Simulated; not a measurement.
What HF and r²SCAN cost for C2H3FSiZn

C2H3FSiZn has 8 atoms, and is taken here as neutral and with spin multiplicity 1. A run at the r²SCAN-D4/def2-SVP level (106 basis functions) finished in 6.0 s, on 2 threads of an AMD EPYC (Zen 3). Every run below took under a minute.

Neighbour distances include: Zn–Si 2.34 Å, Zn–F 1.85 Å, Si–C 1.89 Å, C–C 1.33 Å. Single points, run with an electronic-structure code. Each run used 2 threads of an AMD EPYC (Zen 3).

Method     Basis                     Energy (hartree)  Wall time  Notes
r²SCAN-D4  def2-SVP (106 functions)  −2246.04982       6.0 s      no search from other starts
HF         STO-3G (45 functions)     −2217.38821       15 s

No ratio is drawn from the two times, since the runs differ in settings.

The r²SCAN-D4/def2-SVP run was launched with:
    dft run input.yaml --threads 2 --pin off --max-ram 4350MiB --events-out events.jsonl --progress --plain --runs-dir runs

Times are wall-clock times, each measured once on a host shared with other jobs, which makes it rough. The program was a development build of December 2026, and later builds may differ in speed. Unless noted, its times include a search for a lower state from other starts. Results belong to these settings; their convergence is not shown here.
